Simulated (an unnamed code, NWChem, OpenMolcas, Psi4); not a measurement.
# Timings for TeF2: PBE, MP2 and more

TeF2 (SMILES F[Te]F) has 3 atoms, and is taken here as neutral and with spin multiplicity 1.

Neighbour distances: Te–F 1.96 Å. Single points, run with the unnamed code. Settings: STO-3G (37 functions). Each run used 1 thread of an Arm Neoverse V1.

| Method | Energy (hartree) | Correlation energy (hartree) | Wall time | Notes |
| --- | --- | --- | --- | --- |
| BLYP | −6745.75842 | – | 1.8 s |  |
| PBE | −6745.13694 | – | 1.7 s |  |
| r²SCAN | −6746.08995 | – | 4.8 s |  |
| HF | −6743.12204 | – | 0.42 s |  |
| B3LYP | −6745.93104 | – | 1.8 s |  |
| PBE0 | −6745.50937 | – | 1.8 s |  |
| ωB97M-V | −6746.07357 | – | 23 s |  |
| B2PLYP | −6745.23993 | – | 2.6 s | 20 frozen orbitals |
| MP2 | −6743.18044 | −0.05840 | 0.52 s | 20 frozen orbitals |
| RPA@PBE | −6743.25683 | −0.18062 | 2.5 s | 20 frozen orbitals |
| CCSD(T) | −6743.20859 | −0.08655 | 0.73 s | 20 frozen orbitals |
| CCSDT | −6743.20965 | −0.08761 | 0.89 s | 20 frozen orbitals |
| CCSDT(Q) | −6743.20983 | −0.08779 | 0.99 s | 20 frozen orbitals |
| CCSDTQ | −6743.20984 | −0.08780 | 30 s | 20 frozen orbitals |
| full CI | −6743.20984 | – | 0.83 s | 20 frozen orbitals |

At the same numerical settings on the same kind of machine, r²SCAN took about 2.8 times as long as PBE, and ωB97M-V about 14 times. No ratio to PBE is drawn for some of the others, because of different settings, a very short run or possibly different loads on the hosts. CCSDTQ lies 1.25 millihartree below CCSD(T).

The geometry is the same as above. Single points, computed with Psi4 1.11.

| Method | Basis | Energy (hartree) | Correlation energy (hartree) | HOMO–LUMO gap (eV) | Dipole (D) | Hardware | Notes |
| --- | --- | --- | --- | --- | --- | --- | --- |
| SVWN5 | def2-TZVP (112 functions) | −466.16084 | – | 1.44 | 3.22 | 1 thread, Intel Xeon 6975P-C (Granite Rapids) | core potential |
| TPSS | def2-TZVP (112 functions) | −467.71092 | – | 1.74 | 3.15 | 1 thread, Intel Xeon 6975P-C (Granite Rapids) | core potential; also forces |
| TPSS0-D4 | def2-TZVPP (112 functions) | −467.70377 | – | – | 3.27 | 1 thread, Intel Xeon Platinum 8175M (Skylake) | unrestricted; density fitting; core potential |
| CCSD(T) | STO-3G (37 functions) | −6743.20859 | −0.08655 | – | – | 1 thread, Intel Xeon Platinum 8375C (Ice Lake) | 20 frozen orbitals |

No ratio to SVWN5/def2-TZVP is drawn for TPSS/def2-TZVP, TPSS0-D4/def2-TZVPP or CCSD(T)/STO-3G, since the runs differ in hardware or settings.

The geometry is the same as above. Single points, computed with OpenMolcas 26.06. Each one ran with 1 thread of an Arm Neoverse V2.

| Method | Basis | Energy (hartree) | Correlation energy (hartree) | HOMO–LUMO gap (eV) | Dipole (D) | Notes |
| --- | --- | --- | --- | --- | --- | --- |
| SVWN5 | def2-TZVP (112 functions) | −466.16084 | – | 1.44 | 3.22 | core potential; also forces |
| TPSS | def2-TZVP (112 functions) | −467.71092 | – | 1.74 | 3.15 | core potential; also forces |
| HF | def2-SVP (54 functions) | −465.66417 | – | 9.91 | 4.39 | core potential; also forces |
| B3LYP | STO-3G (37 functions) | −6745.93105 | – | 4.49 | 0.22 | also forces |
| MP2 | def2-SVP (54 functions) | −466.15703 | −0.49286 | – | – | 6 frozen orbitals; core potential |

The geometry is the same as above. Single points, run with NWChem 7.3.0. Each run used 1 thread of an Intel Xeon Platinum 8488C (Sapphire Rapids).

| Method | Basis | Energy (hartree) | Correlation energy (hartree) | HOMO–LUMO gap (eV) | Dipole (D) | Notes |
| --- | --- | --- | --- | --- | --- | --- |
| SVWN5 | def2-TZVP (112 functions) | −466.16085 | – | – | 3.22 | core potential; also forces |
| TPSS | def2-TZVP (112 functions) | −467.71093 | – | 1.74 | 3.15 | core potential; also forces |
| HF | def2-SVP (54 functions) | −465.66417 | – | 9.91 | 4.39 | core potential; also forces |
| PBE0 | def2-SVP (54 functions) | −467.33186 | – | 3.65 | 3.54 | core potential; also forces |
| MP2 | def2-SVP (54 functions) | −466.15703 | −0.49286 | – | – | 6 frozen orbitals; core potential; also forces |
| CCSD(T) | STO-3G (37 functions) | −6743.20859 | −0.08655 | – | – | 20 frozen orbitals |

The MP2/def2-SVP (OpenMolcas) run was launched with `pymolcas calc.inp > calc.log`.

Each time is the wall time of a single run on a host shared with other jobs, which makes it rough. The times of the unnamed code are those of a development build of December 2026. Unless noted, its times include a search for a lower state from other starts. The results hold for the settings shown, and need not be converged.
